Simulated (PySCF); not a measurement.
# C4H8O2S: results and run times by method

C4H8O2S (SMILES C=CS(=O)(=O)CC) has 15 atoms, and is taken here as neutral and with spin multiplicity 1. A TDDFT calculation at the PBE0/def2-SVPD level (217 basis functions) finished in 34 s in PySCF, on 1 thread of an Arm Neoverse V1.

Neighbour distances: S–O 1.44 Å, C–S 1.80 to 1.83 Å, C–C 1.31 to 1.51 Å, C–H 1.08 to 1.09 Å. TDDFT calculations with polarisability, computed with PySCF 2.14.0 (with in-house routines). Settings: density fitting. Each one ran with 1 thread of an Arm Neoverse V1.
- PBE0 (def2-SVPD, 217 functions; 6 singlets and 2 triplets): 34 s; lowest singlet excitation 5.58 eV, HOMO–LUMO gap 6.96 eV
- ωB97X-D (def2-SVP, 142 functions; 6 singlets and 2 triplets; continuum solvent, chloroform): 21 s; lowest singlet excitation 6.18 eV, HOMO–LUMO gap 10.89 eV

No cost ratio is given, since the runs differ in settings.

Times are wall-clock times, each measured once on a host shared with other jobs, which makes it rough. The results hold for the settings shown, and need not be converged.
